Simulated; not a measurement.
# C5H8BF: results and run times by method

C5H8BF (SMILES C=C1CC(BF)C1) has 15 atoms, and is taken here as neutral and with spin multiplicity 1. A run at the r²SCAN-D4/def2-SVP level (138 basis functions) took 1.9 s, on 4 threads of an Arm Neoverse V1. Every run below took under ten seconds.

Neighbour distances include: B–F 1.32 Å, C–C 1.32 to 1.56 Å, B–C 1.58 Å, C–H 1.08 to 1.09 Å. Single points, run with an electronic-structure code. Each one ran with 4 threads of an Arm Neoverse V1.

| Method | Basis | Energy (hartree) | Wall time | Notes |
| --- | --- | --- | --- | --- |
| r²SCAN-D4 | def2-SVP (138 functions) | −319.61435 | 1.9 s | no search from other starts |
| HF | STO-3G (43 functions) | −314.10475 | 0.18 s |  |

No cost ratio is given, since the runs differ in settings.

The r²SCAN-D4/def2-SVP run was launched with `dft run input.yaml --threads 4 --pin off --max-ram 7830MiB --events-out events.jsonl --progress --plain --runs-dir runs`.

Each time is the wall time of a single run on a shared host, where other jobs can slow it. The program was a development build of December 2026, and later builds may differ in speed. Unless noted, its times include a search for a lower state from other starts. The results hold for the settings shown, and need not be converged.
